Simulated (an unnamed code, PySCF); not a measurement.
# Timings for C5H13P: r²SCAN and more

C5H13P (SMILES CCCCPC) has 19 atoms, and is taken here as neutral and with spin multiplicity 1.

Neighbour distances: C–P 1.85 to 1.87 Å, C–C 1.52 to 1.53 Å, P–H 1.40 Å, C–H 1.09 to 1.10 Å. Single points, run with the unnamed code. Each one ran with 4 threads of an Arm Neoverse V2.

| Method | Basis | Energy (hartree) | Wall time | Notes |
| --- | --- | --- | --- | --- |
| r²SCAN-D4 | def2-SVP (153 functions) | −539.30433 | 1.6 s | no search from other starts |
| HF | STO-3G (47 functions) | −531.54705 | 0.14 s |  |

No ratio is drawn from the two times, since the runs differ in settings.

Another geometry was used too. Neighbour distances: C–P 1.85 to 1.86 Å, C–C 1.52 to 1.53 Å, P–H 1.40 Å, C–H 1.09 to 1.10 Å. TDDFT calculation with polarisability, run with PySCF 2.14.0 (with in-house routines). Settings: def2-SVPD (228 functions); density fitting; PBE0 (6 singlets and 2 triplets). Result: lowest singlet excitation 6.13 eV, HOMO–LUMO gap 7.25 eV.

The r²SCAN-D4/def2-SVP run was launched with `dft run input.yaml --threads 4 --pin off --max-ram 7830MiB --events-out events.jsonl --progress --plain --runs-dir runs`.

Each time is the wall time of a single run on a host shared with other jobs, which makes it rough. The unnamed code was a development build of December 2026, and later builds may differ in speed. Unless noted, its times include a search for a lower state from other starts. Results belong to these settings; their convergence is not shown here.
